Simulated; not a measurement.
# Timings for C3H7BFN: r²SCAN, CCSD(T) and more

C3H7BFN (SMILES NBCC=CF) has 13 atoms, and is taken here as neutral and with spin multiplicity 1. A run at the CCSD(T)/def2-SVP level (119 basis functions) finished in 17 s, on 2 threads of an Intel Xeon at 2.7 GHz. Every run below took under a minute.

Neighbour distances include: C–F 1.35 Å, C–C 1.34 to 1.49 Å, B–N 1.39 Å, B–C 1.59 Å. Single points, computed with an electronic-structure code. Each run used 2 threads of an Intel Xeon at 2.7 GHz.
- MP2 (def2-TZVPP, 284 functions; 6 frozen orbitals): 9.6 s; energy −297.44816 hartree, correlation energy −1.05547 hartree
- CCSD(T) (def2-SVP, 119 functions; 6 frozen orbitals): 17 s; energy −296.97228 hartree, correlation energy −0.92511 hartree

No ratio is drawn from the two times, since the runs differ in settings.

Another geometry was used too. Neighbour distances include: C–F 1.36 Å, C–C 1.32 to 1.49 Å, B–N 1.38 Å, B–C 1.60 Å. Single point, run with an electronic-structure code. Settings: def2-SVP (119 functions); no search from other starts. r²SCAN-D4 took 1.9 s on 2 threads of an Intel Xeon at 2.7 GHz. Result: energy −297.60455 hartree.

The CCSD(T)/def2-SVP run was launched with `dft run input.yaml --threads 2 --pin off --max-ram 4350MiB --events-out events.jsonl --progress --plain --runs-dir runs`.

Times are wall-clock times, each measured once on a shared host, where other jobs can slow it. The program was a development build of December 2026, and later builds may differ in speed. Unless noted, its times include a search for a lower state from other starts. Results belong to these settings; their convergence is not shown here.
